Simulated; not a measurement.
# How long does HSE06 take for RuGa63O96?

The system is a supercell of composition RuGa63O96 with a charge of +1 per cell. A run at the HSE06 level (160 atoms, 1×1×1 k mesh) finished in 2.1 min, on one NVIDIA H100 GPU and 4 threads of an AMD EPYC 7R13 (Zen 3), building on an earlier run. Every run below took under five minutes.

Cell: 160 atoms, edges of 12.456, 12.333 and 11.754 Å, angles of 90°, 103.7° and 90°, 10.96 Å³ per atom. Single points with forces, computed with an electronic-structure code. Settings: a 1×1×1 k mesh; spin-polarised; total moment held. Each run used one NVIDIA H100 GPU and 4 threads of an AMD EPYC 7R13 (Zen 3).
- PBE (plane waves to 420 eV with PAW (an earlier set); started from an earlier run): 8.3 s; gap 0.51 eV, largest force 0.013 eV/Å, net moment 2.00 μB
- r²SCAN (plane waves to 500 eV with PAW (an earlier set)): 12 s; gap 0.97 eV, largest force 0.233 eV/Å, net moment 2.00 μB
- HSE06 (plane waves to 420 eV with PAW (an earlier set); started from an earlier run; also populations, field gradients and analysis of states): 2.1 min; gap 2.59 eV, largest force 0.297 eV/Å, net moment 2.00 μB

No ratio to PBE is drawn for r²SCAN or HSE06, since the runs differ in settings. From PBE to HSE06 the gap goes from 0.51 to 2.59 eV.

Times are wall-clock times, each measured once on a shared host, where other jobs can slow it. Other jobs may have used the GPU too. The program was a development build of December 2026, and later builds may differ in speed. With spin, its times can include a search for a lower state. Gaps lie between the cell's highest filled and lowest empty level on the k mesh. Results belong to these settings; their convergence is not shown here.
